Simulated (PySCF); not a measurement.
Timings for C2H11AsOSi2: WP04, PBE0 and more

C2H11AsOSi2 (SMILES CCO[SiH2][AsH][SiH3]) has 17 atoms, and is taken here as neutral and with spin multiplicity 1. A TDDFT calculation at the PBE0/def2-SVPD level (237 basis functions) took 67 s in PySCF, on 1 thread of an Arm Neoverse V1.

Neighbour distances include: Si–As 2.30 to 2.32 Å, Si–O 1.63 Å, C–O 1.40 Å, C–C 1.52 Å. TDDFT calculations with polarisability, run with PySCF 2.14.0 (with in-house routines). Settings: density fitting. Each one ran with 1 thread of an Arm Neoverse V1.

Method  Basis                      Lowest singlet excitation (eV)  HOMO–LUMO gap (eV)  Wall time  Notes
PBE0    def2-SVPD (237 functions)  5.72                            6.93                67 s       6 singlets and 2 triplets
WP04    pcSseg-1 (195 functions)   5.93                            6.42                26 s       3 singlets and 2 triplets; Tamm–Dancoff
X3LYP   pcSseg-1 (195 functions)   5.77                            6.78                21 s       1 singlet; Tamm–Dancoff

No ratio to PBE0/def2-SVPD is drawn for WP04/pcSseg-1 or X3LYP/pcSseg-1, since the runs differ in settings.

Each time is the wall time of a single run on a shared host, where other jobs can slow it. Results belong to these settings; their convergence is not shown here.
